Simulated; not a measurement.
# How long does r²SCAN take for C4H6BClSi?

C4H6BClSi (SMILES BC1=CC(Cl)=C[SiH2]1) has 13 atoms, and is taken here as neutral and with spin multiplicity 1. A run at the r²SCAN-D4/def2-SVP level (136 basis functions) took 10 s, on 2 threads of an Intel Xeon at 2.5 GHz (Skylake/Cascade Lake). Every run below took under a minute.

Neighbour distances include: C–Cl 1.73 Å, Si–C 1.89 to 1.90 Å, C–C 1.34 to 1.45 Å, B–C 1.53 Å. Single points, run with an electronic-structure code. Each one ran with 2 threads of an Intel Xeon at 2.5 GHz (Skylake/Cascade Lake).
- r²SCAN-D4 (def2-SVP, 136 functions; no search from other starts): 10 s; energy −929.98749 hartree, HOMO–LUMO gap 3.00 eV
- HF (STO-3G, 49 functions): 2.2 s; energy −917.62219 hartree

No ratio is drawn from the two times, since the runs differ in settings.

The r²SCAN-D4/def2-SVP run was launched with `dft run input.yaml --threads 2 --pin off --max-ram 5220MiB --events-out events.jsonl --progress --plain --runs-dir runs`.

Times are wall-clock times, each measured once on a host shared with other jobs, which makes it rough. The times of the program are those of a development build of December 2026. Unless noted, its times include a search for a lower state from other starts. Results belong to these settings; their convergence is not shown here.
